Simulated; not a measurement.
CH5BO2Si: results and run times by method

CH5BO2Si has 10 atoms, and is taken here as neutral and with spin multiplicity 1. A run at the CCSD(T)/def2-TZVPP level (236 basis functions) took 72 s, on 4 threads of an Arm Neoverse V2. Every run below took under five minutes.

Neighbour distances include: B–Si 2.02 Å, C–O 1.42 Å, B–O 1.39 Å, B–C 1.88 Å. Single points, run with an electronic-structure code. Each one ran with 4 threads of an Arm Neoverse V2.

Method     Basis                       Energy (hartree)  Correlation energy (hartree)  HOMO–LUMO gap (eV)  Dipole (D)  Wall time  Notes
PBE-D4     def2-TZVPP (236 functions)  −505.64527        –                             6.07                1.34        1.6 s      also forces
r²SCAN-D4  def2-TZVPP (236 functions)  −505.90201        –                             6.59                1.28        3.0 s      also forces
PBE0-D4    def2-TZVPP (236 functions)  −505.68241        –                             8.27                –           1.8 s
ωB97M-V    def2-TZVPP (236 functions)  −505.94534        –                             12.36               1.21        7.0 s      also forces
ωB97X-V    def2-TZVPP (236 functions)  −505.93155        –                             12.82               –           5.0 s
B2PLYP     def2-TZVPP (236 functions)  −505.76328        –                             –                   –           3.2 s      9 frozen orbitals
MP2        def2-QZVPP (448 functions)  −505.19597        −0.90976                      –                   –           13 s       9 frozen orbitals
CCSD(T)    def2-TZVPP (236 functions)  −505.18567        −0.91820                      –                   –           72 s       9 frozen orbitals

At the same numerical settings on the same kind of machine, r²SCAN-D4/def2-TZVPP took about 1.8 times as long as PBE-D4/def2-TZVPP, and ωB97M-V/def2-TZVPP about 4.2 times. No ratio to PBE-D4/def2-TZVPP is drawn for the other higher levels, since the runs differ in settings.

The CCSD(T)/def2-TZVPP run was launched with:
    dft run in.yaml --threads 4 --pin off --events-out ev --progress --plain --max-ram 10444MiB

Times are wall-clock times, each measured once on a host shared with other jobs, which makes it rough. The times of the program are those of a development build of December 2026. Unless noted, its times include a search for a lower state from other starts. Results belong to these settings; their convergence is not shown here.
